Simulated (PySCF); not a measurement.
# What ωB97X and PBE0 cost for C7H10NS

C7H10NS (SMILES C[S+]=C1C=C(N)C=CC1) has 19 atoms, and is taken here with a charge of +1 and with spin multiplicity 1. An NMR calculation at the PBE0/pcSseg-1 level (210 basis functions) needed 32 s in PySCF, on 1 thread of an Arm Neoverse V2. Every run below took under a minute.

Neighbour distances include: C–S 1.71 to 1.80 Å, C–N 1.32 Å, C–C 1.34 to 1.50 Å, N–H 1.01 Å. NMR calculation, run with PySCF 2.14.0 (with in-house routines). Settings: pcSseg-1 (210 functions); density fitting. PBE0 took 32 s on 1 thread of an Arm Neoverse V2. Result: mean C shielding 66.8 ppm, mean H shielding 26.44 ppm, HOMO–LUMO gap 4.27 eV.

The geometry is the same as above. Single point, computed with PySCF 2.14.0 (with in-house routines). Settings: def2-TZVP (345 functions); density fitting; continuum solvent, water. ωB97X-D3(BJ) took 45 s on 1 thread of an Arm Neoverse V2. Result: energy −725.86009 hartree, HOMO–LUMO gap 8.56 eV.

Times are wall-clock times, each measured once on a shared host, where other jobs can slow it. The results hold for the settings shown, and need not be converged.
